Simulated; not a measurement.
# Si2H6SO2: results and run times by method

Si2H6SO2 (SMILES O[SiH2][SiH](O)S) has 11 atoms, and is taken here as neutral and with spin multiplicity 1. A run at the CCSD(T)/def2-TZVPP level (272 basis functions) finished in 3.7 min, on 4 threads of an Arm Neoverse V1.

Neighbour distances include: Si–S 2.14 Å, Si–Si 2.34 Å, Si–O 1.66 Å, S–H 1.34 Å. Single points, run with an electronic-structure code. Each run used 4 threads of an Arm Neoverse V1.

| Method | Basis | Energy (hartree) | Correlation energy (hartree) | HOMO–LUMO gap (eV) | Dipole (D) | Wall time | Notes |
| --- | --- | --- | --- | --- | --- | --- | --- |
| PBE-D4 | def2-TZVPP (272 functions) | −1130.83215 | – | 4.64 | 1.74 | 3.0 s | also forces |
| r²SCAN-D4 | def2-TZVPP (272 functions) | −1131.30950 | – | 5.25 | 1.79 | 6.0 s | also forces |
| B3LYP-D4 | def2-TZVPP (272 functions) | −1131.53860 | – | 6.26 | 1.75 | 6.5 s | also forces |
| PBE0-D4 | def2-TZVPP (272 functions) | −1130.92294 | – | 6.69 | – | 4.1 s |  |
| ωB97X-V | def2-TZVPP (272 functions) | −1131.25677 | – | 10.99 | – | 10 s |  |
| B2PLYP | def2-TZVPP (272 functions) | −1130.99370 | – | – | – | 7.0 s | 17 frozen orbitals |
| MP2 | def2-QZVPP (504 functions) | −1129.86444 | −0.97806 | – | – | 26 s | 17 frozen orbitals |
| CCSD(T) | def2-TZVPP (272 functions) | −1129.83898 | −0.98955 | – | – | 3.7 min | 17 frozen orbitals |

With matching settings and hardware, r²SCAN-D4/def2-TZVPP took about 2.0 times as long as PBE-D4/def2-TZVPP, and B3LYP-D4/def2-TZVPP about 2.2 times. No ratio to PBE-D4/def2-TZVPP is drawn for the other higher levels, since the runs differ in settings.

The CCSD(T)/def2-TZVPP run was launched with `dft run in.yaml --threads 4 --pin off --events-out ev --progress --plain --max-ram 10444MiB`.

Each time is the wall time of a single run on a host shared with other jobs, which makes it rough. The program was a development build of December 2026, and later builds may differ in speed. Unless noted, its times include a search for a lower state from other starts. The results hold for the settings shown, and need not be converged.
